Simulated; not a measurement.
The cost of calculations on SrSn23O47

The system is a supercell of composition SrSn23O47 with a charge of +1 per cell. A run at the HSE06 level (71 atoms, 1×1×1 k mesh) finished in 4.9 min, on 8 threads of an Intel Xeon Platinum 8488C (Sapphire Rapids), building on an earlier run. Every run below took under ten minutes.

Cell: 71 atoms, edges of 9.655, 9.655 and 9.714 Å, angles of 90°, 12.75 Å³ per atom. Single points with forces, computed with an electronic-structure code. Settings: a 1×1×1 k mesh; spin-polarised; total moment held. Each one ran with 8 threads of an Intel Xeon Platinum 8488C (Sapphire Rapids).

Method  Basis                         Gap (eV)  Largest force (eV/Å)  Net moment (μB)  Wall time  Notes
PBE     PAW (an earlier set), 420 eV  0.11      0.024                 1.00             5.2 s      started from an earlier run
r²SCAN  PAW (an earlier set), 500 eV  0.17      0.402                 1.00             28 s
HSE06   PAW (an earlier set), 420 eV  0.44      0.464                 1.00             4.9 min    started from an earlier run; also populations, field gradients and analysis of states

No ratio to PBE is drawn for r²SCAN or HSE06, since the runs differ in settings. The gap is 0.33 eV wider with HSE06 than with PBE. At one k point in this cell, the results of HSE06 may be off.

The HSE06 run was launched with:
    dft run input.yaml --threads 8 --pin off --max-ram 19783MiB --backend cpu --events-out ev --progress --plain --runs-dir out

Each time is the wall time of a single run on a host shared with other jobs, which makes it rough. The program was a development build of December 2026, and later builds may differ in speed. With spin, its times can include a search for a lower state. Gaps lie between the cell's highest filled and lowest empty level on the k mesh. Results belong to these settings; their convergence is not shown here.
